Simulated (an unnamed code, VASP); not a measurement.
# CaGaSnP at 2 levels of theory: results, times and hardware

The system is a crystal of composition CaGaSnP. A relaxation of cell and atoms at the r²SCAN level (4 atoms, 5×5×4 k mesh) finished in 4.7 min in the unnamed code, on 1 thread of an Arm Neoverse N1.

Starting cell: 4 atoms, space group P3m1, edges of 4.590, 4.590 and 5.200 Å, angles of 90°, 90° and 60°, 23.72 Å³ per atom. Relaxation of cell and atoms, computed with the unnamed code. Settings: plane waves to 500 eV with PAW; a 5×5×4 k mesh; no spin polarisation. r²SCAN took 4.7 min on 1 thread of an Arm Neoverse N1. Result: relaxed volume 26.91 Å³/atom, no gap.

Another cell: 4 atoms, space group P3m1, edges of 4.596, 4.596 and 5.341 Å, angles of 90°, 90° and 120°, 24.42 Å³ per atom. Single point with forces and stress, computed with VASP 6.6.1. Settings: plane waves to 500 eV with PAW (Ca_sv, Ga_d, P, Sn_d); a 9×9×6 k mesh; no spin polarisation; PBE with 1 MPI rank on an AMD EPYC 7R43 (Zen 3). Result: no gap, pressure 22.4 GPa, largest force 19.455 eV/Å.

The forces show that the atoms are well away from equilibrium.

The r²SCAN run was launched with `dft run input.yaml --threads 1 --pin off --max-ram 2560MiB --backend cpu --events-out ev --progress --plain --runs-dir out`.

Times are wall-clock times, each measured once on a host shared with other jobs, which makes it rough. The times of the unnamed code are those of a development build of December 2026. Results belong to these settings; their convergence is not shown here.
